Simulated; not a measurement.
# CH2SSi2 at 2 levels of theory: results, times and hardware

CH2SSi2 (SMILES [Si]=C[SiH]=S) has 6 atoms, and is taken here as neutral and with spin multiplicity 1. A run at the r²SCAN-D4/def2-SVP level (78 basis functions) took 1.4 s, on 2 threads of an Arm Neoverse V1. Every run below took under ten seconds.

Neighbour distances: Si–S 1.99 Å, Si–C 1.78 to 1.84 Å, Si–H 1.46 Å, C–H 1.09 Å. Single points, computed with an electronic-structure code. Each one ran with 2 threads of an Arm Neoverse V1.
- r²SCAN-D4 (def2-SVP, 78 functions; no search from other starts): 1.4 s; energy −1015.99380 hartree
- HF (STO-3G, 34 functions): 0.18 s; energy −1002.80001 hartree

No cost ratio is given, since the runs differ in settings.

The r²SCAN-D4/def2-SVP run was launched with `dft run input.yaml --threads 2 --pin off --max-ram 4350MiB --events-out events.jsonl --progress --plain --runs-dir runs`.

Times are wall-clock times, each measured once on a shared host, where other jobs can slow it. The program was a development build of December 2026, and later builds may differ in speed. Unless noted, its times include a search for a lower state from other starts. Results belong to these settings; their convergence is not shown here.
